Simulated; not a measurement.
# What r²SCAN and PBE0 cost for SiNH6OBr

SiNH6OBr has 10 atoms, and is taken here as neutral and with spin multiplicity 1. A geometry optimisation at the PBE0-D4/def2-SVP level (108 basis functions) needed 40 s, on 2 threads of an Arm Neoverse V2. Every run below took under a minute.

Neighbour distances at the start include: Si–Br 2.30 Å, Si–N 1.70 Å, Si–H 1.48 to 1.49 Å, O–H 0.97 to 0.98 Å. No bond of normal length joins SiNH4Br and H2O, which come within 2.30 Å. Geometry optimisation, run with an electronic-structure code. Settings: def2-SVP (108 functions). PBE0-D4 took 40 s on 2 threads of an Arm Neoverse V2. Result: energy −2996.24287 hartree, dipole 0.81 D.

Neighbour distances at the start include: Si–Br 2.31 Å, Si–N 1.70 Å, Si–H 1.48 to 1.49 Å, O–H 0.97 to 0.98 Å. No bond of normal length joins SiNH4Br and H2O, which come within 2.38 Å. Geometry optimisation, run with an electronic-structure code. Settings: def2-SVP (108 functions). r²SCAN took 25 s on 4 threads of an Arm Neoverse V2. Result: energy −2996.69819 hartree, dipole 0.84 D.

The PBE0-D4 run was launched with `dft run input.yaml --threads 2 --pin off --max-ram 3072MiB --backend cpu --events-out ev --progress --plain --runs-dir out`.

Times are wall-clock times, each measured once on a shared host, where other jobs can slow it. The program was a development build of December 2026, and later builds may differ in speed. Unless noted, its times include a search for a lower state from other starts. Results belong to these settings; their convergence is not shown here.
